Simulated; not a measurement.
# TiCl2F: results and run times by method

The system is a crystal of composition TiCl2F. A run at the r²SCAN level (8 atoms, 6×6×6 k mesh) needed 2.9 min, on 1 thread of an Intel Xeon 6975P-C (Granite Rapids).

Starting cell: 8 atoms, space group Cmcm, edges of 5.621, 5.621 and 5.600 Å, angles of 90°, 90° and 63.3°, 19.76 Å³ per atom. Relaxation of cell and atoms, run with an electronic-structure code. Further output: populations. Settings: plane waves to 420 eV with PAW; a 3×3×2 k mesh; spin-polarised. PBE took 39 s on 1 thread of an Intel Xeon 6975P-C (Granite Rapids). Result: relaxed volume 25.59 Å³/atom, no gap, net moment 1.00 μB.

Another cell: 8 atoms, space group Cmcm, edges of 7.133, 7.133 and 5.479 Å, angles of 90°, 90° and 51.7°, 27.36 Å³ per atom. Single point with forces, stress and populations, computed with an electronic-structure code. Settings: plane waves to 500 eV with PAW; a 6×6×6 k mesh; spin-polarised. r²SCAN took 2.9 min on 1 thread of an Intel Xeon 6975P-C (Granite Rapids). Result: no gap, pressure −1.0 GPa, largest force 0.290 eV/Å, net moment 0.33 μB.

The r²SCAN run was launched with `dft run input.yaml --threads 1 --pin off --max-ram 2560MiB --backend cpu --events-out ev --progress --plain --runs-dir out`.

Times are wall-clock times, each measured once on a shared host, where other jobs can slow it. The times of the program are those of a development build of December 2026. With spin, its times can include a search for a lower state. The 3×3×2 mesh is coarse, and a denser one would cost more. Some runs may not have reached the lowest state. The results hold for the settings shown, and need not be converged.
